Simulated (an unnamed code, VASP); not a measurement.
# Timings for K8Ta7CdO24: HSE06 and more

The system is a supercell of composition K8Ta7CdO24 with a charge of −1 per cell. A run at the HSE06 level (40 atoms, 1×1×1 shifted k mesh) finished in 10 s in the unnamed code, on one NVIDIA GB200 GPU and 8 threads of an Arm Neoverse V2.

Cell: 40 atoms, edges of 7.971 Å, angles of 90°, 12.66 Å³ per atom. Single points with forces, populations and analysis of states, computed with the unnamed code. Settings: a 1×1×1 shifted k mesh; spin-polarised; symmetry off. Each one ran with one NVIDIA GB200 GPU and 8 threads of an Arm Neoverse V2.
- r²SCAN (plane waves to 500 eV with PAW): 4.1 s; gap 0.49 eV, largest force 0.079 eV/Å, net moment 2.00 μB
- HSE06 (plane waves to 420 eV with PAW): 10 s; gap 1.54 eV, largest force 0.191 eV/Å, net moment 2.00 μB

No ratio is drawn from the two times, since the runs differ in settings. At one k point in this cell, the results of HSE06 may be off.

Cell: 40 atoms, edges of 7.971 Å, angles of 90°, 12.66 Å³ per atom. Its atoms' positions may differ from those above. Single points with forces and stress, run with VASP 6.6.1. Settings: plane waves to 520 eV with PAW (Cd, K_sv, O, Ta_pv); a 1×1×1 shifted k mesh; no spin polarisation; symmetry off.
- PBEsol: largest force 0.137 eV/Å
- r²SCAN: largest force 0.156 eV/Å

The HSE06 run was launched with `dft run in.yaml --threads 8 --pin off --max-ram 118750MiB --runs-dir r --events-out ev --progress --plain --backend cuda --devices 0, --max-vram 170GiB`.

Each time is the wall time of a single run on a shared host, where other jobs can slow it. Other jobs may have used the GPU too. The unnamed code was a development build of December 2026, and later builds may differ in speed. With spin, its times can include a search for a lower state. Gaps lie between the cell's highest filled and lowest empty level on the k mesh. The 1×1×1 mesh is coarse, and a denser one would cost more. Results belong to these settings; their convergence is not shown here.
